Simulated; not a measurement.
# CrIr: results and run times by method

The system is a crystal of composition CrIr. A run at the r²SCAN level (2 atoms, 18×18×10 k mesh) finished in 9.5 s, on 1 thread of an Intel Xeon Platinum 8581C (Emerald Rapids). Every run below took under ten seconds.

Cell: 2 atoms, space group P-6m2, edges of 2.668, 2.668 and 4.200 Å, angles of 90°, 90° and 120°, 12.94 Å³ per atom. Single points with forces and stress, run with an electronic-structure code. Settings: an 18×18×10 k mesh; no spin polarisation. Each one ran with 1 thread of an Intel Xeon Platinum 8581C (Emerald Rapids).
- PBE (plane waves to 420 eV with PAW; also populations): 5.9 s; no gap, pressure 5.3 GPa
- r²SCAN (plane waves to 500 eV with PAW): 9.5 s; no gap, pressure −1.4 GPa

No cost ratio is given, since the runs differ in settings.

The r²SCAN run was launched with `dft run input.yaml --threads 1 --pin off --max-ram 2560MiB --backend cpu --events-out ev --progress --plain --runs-dir out`.

Times are wall-clock times, each measured once on a shared host, where other jobs can slow it. The times of the program are those of a development build of December 2026. Results belong to these settings; their convergence is not shown here.
